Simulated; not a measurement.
# What PBE and MP2 cost for Li2Al4

Li2Al4 has 6 atoms, and is taken here with a charge of −1 and with spin multiplicity 2. A run at the MP2/def2-TZVPD level (206 basis functions) finished in 9.0 s, on 4 threads of an AMD EPYC 7R43 (Zen 3), building on an earlier run. Every run below took under a minute.

Neighbour distances: Al–Al 2.53 to 2.76 Å, Li–Al 2.62 to 2.72 Å. Single points, run with an electronic-structure code. Settings: def2-TZVPD (206 functions); unrestricted; no search from other starts; started from an earlier run. Hardware for each run: 4 threads of an AMD EPYC 7R43 (Zen 3).

| Method | Energy (hartree) | Correlation energy (hartree) | Wall time | Notes |
| --- | --- | --- | --- | --- |
| PBE-D4 | −984.26815 | – | 5.0 s | also forces |
| r²SCAN-D4 | −984.71564 | – | 30 s |  |
| HF | −982.56262 | – | 15 s |  |
| PBE0-D4 | −984.34735 | – | 11 s |  |
| r²SCANh-D4 | −984.70412 | – | 32 s |  |
| ωB97M-V | −984.71601 | – | 55 s |  |
| MP2 | −982.95033 | −0.38770 | 9.0 s | 20 frozen orbitals |

No ratio to PBE-D4 is drawn for the higher levels, since the runs differ in settings. The highest filled level lies above zero in at least one run, where the extra charge is then held only by the finite basis. ⟨S²⟩ of the unrestricted determinant reaches 1.61, against 0.75 for a pure spin state.

The MP2 run was launched with `dft run in.yaml --threads 4 --pin off --events-out ev --progress --plain --max-ram 4787MiB`.

Each time is the wall time of a single run on a shared host, where other jobs can slow it. The times of the program are those of a development build of December 2026. Results belong to these settings; their convergence is not shown here.
